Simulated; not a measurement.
# What PBE and r²SCAN cost for ZrGa3

The system is a crystal of composition ZrGa3. A relaxation of cell and atoms at the r²SCAN level (4 atoms, 9×9×9 k mesh) finished in 64 s, on 2 threads of an Arm Neoverse V2. Every run below took under five minutes.

Starting cell: 4 atoms, space group I4/mmm, edges of 5.190 Å, angles of 135°, 135° and 65.5°, 17.21 Å³ per atom. Relaxations of cell and atoms, computed with an electronic-structure code. Settings: no spin polarisation.

| Method | Basis | k mesh | Relaxed volume (Å³/atom) | Gap (eV) | Wall time | Hardware | Notes |
| --- | --- | --- | --- | --- | --- | --- | --- |
| LDA | PAW, 420 eV | 9×9×9 | 16.37 | none | 32 s | 2 threads, Arm Neoverse V2 |  |
| PBE | PAW, 420 eV | 9×9×9 | 17.61 | none | 25 s | 2 threads, Arm Neoverse V2 |  |
| r²SCAN | PAW, 500 eV | 9×9×9 | 17.19 | none | 64 s | 2 threads, Arm Neoverse V2 | also fields on a grid |
| r²SCAN | PAW, 500 eV | 16×16×16 | 17.19 | none | 3.5 min | 1 thread, Intel Xeon 6975P-C (Granite Rapids) |  |

No ratio to PBE is drawn for r²SCAN (9×9×9 mesh) or r²SCAN (16×16×16 mesh), since the runs differ in hardware or settings.

The r²SCAN (9×9×9 mesh) run was launched with `dft run input.yaml --threads 2 --pin off --max-ram 5632MiB --backend cpu --events-out ev --progress --plain --runs-dir out`.

Each time is the wall time of a single run on a host shared with other jobs, which makes it rough. The program was a development build of December 2026, and later builds may differ in speed. Results belong to these settings; their convergence is not shown here.
